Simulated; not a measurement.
# How long does r²SCAN take for C2H8BNSi2?

C2H8BNSi2 (SMILES B[SiH2]N([SiH3])C#C) has 14 atoms, and is taken here as neutral and with spin multiplicity 1. A run at the r²SCAN-D4/def2-SVP level (132 basis functions) finished in 6.6 s, on 2 threads of an AMD EPYC (Zen 3). Every run below took under ten seconds.

Neighbour distances include: Si–N 1.72 to 1.81 Å, B–Si 1.97 Å, C–N 1.34 Å, C–C 1.20 Å. Single points, computed with an electronic-structure code. Each one ran with 2 threads of an AMD EPYC (Zen 3).

| Method | Basis | Energy (hartree) | HOMO–LUMO gap (eV) | Wall time | Notes |
| --- | --- | --- | --- | --- | --- |
| r²SCAN-D4 | def2-SVP (132 functions) | −739.06569 | 2.72 | 6.6 s | no search from other starts |
| HF | STO-3G (46 functions) | −728.69733 | – | 0.89 s |  |

No ratio is drawn from the two times, since the runs differ in settings.

The r²SCAN-D4/def2-SVP run was launched with `dft run input.yaml --threads 2 --pin off --max-ram 5220MiB --events-out events.jsonl --progress --plain --runs-dir runs`.

Times are wall-clock times, each measured once on a shared host, where other jobs can slow it. The times of the program are those of a development build of December 2026. Unless noted, its times include a search for a lower state from other starts. Results belong to these settings; their convergence is not shown here.
